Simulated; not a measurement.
# CH6Cl2O2Si2: results and run times by method

CH6Cl2O2Si2 has 13 atoms, and is taken here as neutral and with spin multiplicity 1. A geometry optimisation at the B3LYP/STO-3G level (57 basis functions) finished in 53 s, on 1 thread of an Intel Xeon 6975P-C (Granite Rapids). Every run below took under a minute.

Neighbour distances at the start include: Si–Cl 2.13 Å, Si–O 1.68 Å, C–O 1.42 Å, Si–H 1.46 Å. Geometry optimisation, run with an electronic-structure code. Settings: STO-3G (57 functions). B3LYP took 53 s on 1 thread of an Intel Xeon 6975P-C (Granite Rapids). Result: energy −1672.41748 hartree, dipole 3.09 D.

Neighbour distances at the start include: Si–Cl 2.13 Å, Si–O 1.68 Å, C–O 1.42 Å, Si–H 1.46 Å. Geometry optimisation, run with an electronic-structure code. Settings: 6-31G (91 functions). LDA took 50 s on 2 threads of an Arm Neoverse V1. Result: energy −1684.71627 hartree, dipole 3.66 D.

The B3LYP/STO-3G run was launched with `dft run input.yaml --threads 1 --pin off --max-ram 2048MiB --backend cpu --events-out ev --progress --plain --runs-dir out`.

Times are wall-clock times, each measured once on a host shared with other jobs, which makes it rough. The program was a development build of December 2026, and later builds may differ in speed. Unless noted, its times include a search for a lower state from other starts. Results belong to these settings; their convergence is not shown here.
